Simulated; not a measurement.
# AuB32N32: results and run times by method

The system is a supercell of composition AuB32N32 with a charge of +1 per cell. A run at the HSE06 level (65 atoms, 1×1×1 shifted k mesh) needed 8.7 s, on one NVIDIA GB300 GPU and 8 threads of an Arm Neoverse V2.

Cell: 65 atoms, edges of 7.212 Å, angles of 90°, 5.77 Å³ per atom. Single point with forces, populations and analysis of states, computed with an electronic-structure code. Settings: plane waves to 420 eV with PAW; a 1×1×1 shifted k mesh; no spin polarisation; symmetry off. HSE06 took 8.7 s on one NVIDIA GB300 GPU and 8 threads of an Arm Neoverse V2. Result: gap 4.91 eV, largest force 0.323 eV/Å.

Starting cell: 65 atoms, edges of 7.212 Å, angles of 90°, 5.77 Å³ per atom. Its atoms' positions may differ from those above. Relaxation of the atoms, run with an electronic-structure code. Further output: populations. Settings: plane waves to 420 eV with PAW; a 1×1×1 shifted k mesh; no spin polarisation; symmetry off. PBEsol took 18 s on one NVIDIA GB300 GPU and 8 threads of an Arm Neoverse V2. Result: gap 3.50 eV.

The HSE06 run was launched with `dft run in.yaml --threads 8 --pin off --max-ram 118750MiB --runs-dir r --events-out ev --progress --plain --backend cuda --devices 0,`.

Each time is the wall time of a single run on a shared host, where other jobs can slow it. Other jobs may have used the GPU too. The program was a development build of December 2026, and later builds may differ in speed. Gaps lie between the cell's highest filled and lowest empty level on the k mesh. The 1×1×1 mesh is coarse, and a denser one would cost more. The results hold for the settings shown, and need not be converged.
